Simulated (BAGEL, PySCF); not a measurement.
# C4H10S at 2 levels of theory: results, times and hardware

C4H10S (SMILES CSC(C)C) has 15 atoms, and is taken here as neutral and with spin multiplicity 3, which need not be its ground state. A run at the B3LYP-D4/def2-TZVP level (221 basis functions) needed 6.3 min in PySCF, on 4 threads of an Intel Xeon Platinum 8259CL (Cascade Lake). Every run below took under ten minutes.

Neighbour distances: C–S 1.81 to 1.83 Å, C–C 1.52 to 1.53 Å, C–H 1.09 Å. Single point, computed with PySCF 2.14.0. Settings: def2-TZVP (221 functions); unrestricted; density fitting. B3LYP-D4 took 6.3 min on 4 threads of an Intel Xeon Platinum 8259CL (Cascade Lake). Result: energy −556.57144 hartree, dipole 1.47 D.

Another geometry was used too. Neighbour distances: C–S 1.80 to 1.82 Å, C–C 1.52 Å, C–H 1.09 to 1.10 Å. Single point, run with BAGEL 1.2.2. Settings: 6-311++G(3df,3pd) (383 functions); unrestricted; density fitting with qzvpp-jkfit. HF took 43 s on 1 thread of an Intel Xeon at 2.3 GHz. Result: energy −554.70851 hartree, dipole 7.52 D.

The B3LYP-D4/def2-TZVP run was launched with `python input.py`.

Times are wall-clock times, each measured once on a host shared with other jobs, which makes it rough. The results hold for the settings shown, and need not be converged.
